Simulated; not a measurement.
# What PBE and r²SCAN cost for RbCaBr3

The system is a crystal of composition RbCaBr3. A relaxation of cell and atoms at the r²SCAN level (5 atoms, 4×4×4 k mesh) took 6.0 min, on 1 thread of an Arm Neoverse V2. Every run below took under ten minutes.

Starting cell: 5 atoms, space group P4mm, edges of 5.389, 5.389 and 5.456 Å, angles of 90°, 31.69 Å³ per atom. Relaxations of cell and atoms, computed with an electronic-structure code. Settings: a 4×4×4 k mesh; no spin polarisation.

| Method | Basis | Relaxed volume (Å³/atom) | Gap (eV) | Wall time | Hardware |
| --- | --- | --- | --- | --- | --- |
| PBE | PAW, 420 eV | 45.11 | 2.79 | 3.3 min | 1 thread, Arm Neoverse V1 |
| r²SCAN | PAW, 500 eV | 44.31 | 3.23 | 6.0 min | 1 thread, Arm Neoverse V2 |

No cost ratio is given, since the runs differ in hardware and settings.

The r²SCAN run was launched with `dft run input.yaml --threads 1 --pin off --max-ram 3072MiB --backend cpu --events-out ev --progress --plain --runs-dir out`.

Times are wall-clock times, each measured once on a host shared with other jobs, which makes it rough. The times of the program are those of a development build of December 2026. Gaps are read on the k mesh, which can miss the band edges. The results hold for the settings shown, and need not be converged.
